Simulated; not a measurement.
# Timings for C2O2Se: r²SCAN, CCSD(T) and more

C2O2Se (SMILES O=c1[se]c1=O) has 5 atoms, and is taken here as neutral and with spin multiplicity 1. A run at the CCSD(T)/def2-SVP level (88 basis functions) needed 26 s, on 1 thread of an AMD EPYC (Zen 3).

Neighbour distances: C–Se 1.98 Å, C–O 1.19 Å, C–C 1.43 Å. Single points, computed with an electronic-structure code. Each one ran with 1 thread of an AMD EPYC (Zen 3).

| Method | Basis | Energy (hartree) | Correlation energy (hartree) | HOMO–LUMO gap (eV) | Dipole (D) | Wall time | Notes |
| --- | --- | --- | --- | --- | --- | --- | --- |
| PBE0 | def2-TZVPD (211 functions) | −2627.72452 | – | 4.34 | 1.86 | 29 s | also forces |
| MP2 | def2-TZVPP (172 functions) | −2626.35704 | −1.04600 | – | – | 18 s | 13 frozen orbitals |
| CCSD(T) | def2-SVP (88 functions) | −2625.63361 | −0.89647 | – | – | 26 s | 13 frozen orbitals |

No ratio to PBE0/def2-TZVPD is drawn for MP2/def2-TZVPP or CCSD(T)/def2-SVP, since the runs differ in settings.

Another geometry was used too. Neighbour distances: C–Se 1.97 Å, C–O 1.18 Å, C–C 1.39 Å. Single point, computed with an electronic-structure code. Settings: def2-SVP (88 functions); no search from other starts. r²SCAN-D4 took 5.4 s on 1 thread of an AMD EPYC (Zen 3). Result: energy −2627.57892 hartree.

The CCSD(T)/def2-SVP run was launched with `dft run input.yaml --threads 1 --pin off --max-ram 2610MiB --events-out events.jsonl --progress --plain --runs-dir runs`.

Times are wall-clock times, each measured once on a host shared with other jobs, which makes it rough. The times of the program are those of a development build of December 2026. Unless noted, its times include a search for a lower state from other starts. Results belong to these settings; their convergence is not shown here.
